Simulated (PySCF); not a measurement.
# How long does B3LYP take for C2H8Si3?

C2H8Si3 (SMILES C#C[SiH2][SiH2][SiH3]) has 13 atoms, and is taken here as neutral and with spin multiplicity 1. An NMR calculation at the B3LYP/pcSseg-1 level (146 basis functions) finished in 12 s in PySCF, on 1 thread of an Arm Neoverse V2. Every run below took under a minute.

Neighbour distances include: Si–Si 2.34 to 2.35 Å, Si–C 1.84 Å, C–C 1.22 Å, Si–H 1.49 to 1.50 Å. NMR calculations, computed with PySCF 2.14.0 (with in-house routines). Settings: pcSseg-1 (146 functions); density fitting. Hardware for each run: 1 thread of an Arm Neoverse V2.

| Method | Mean C shielding (ppm) | Mean H shielding (ppm) | HOMO–LUMO gap (eV) | Wall time |
| --- | --- | --- | --- | --- |
| BLYP | 84.7 | 27.76 | 5.45 | 15 s |
| PBE | 87.5 | 27.49 | 5.44 | 15 s |
| B3LYP | 85.9 | 27.82 | 7.02 | 12 s |
| PBE0 | 89.1 | 27.62 | 7.39 | 12 s |
| mPW1PW91 | 88.7 | 27.70 | 7.42 | 12 s |

On like hardware and at like settings, PBE0 took about 0.76 times as long as PBE. A ratio under one can come from fewer iterations or a quieter host.

Each time is the wall time of a single run on a host shared with other jobs, which makes it rough. Results belong to these settings; their convergence is not shown here.
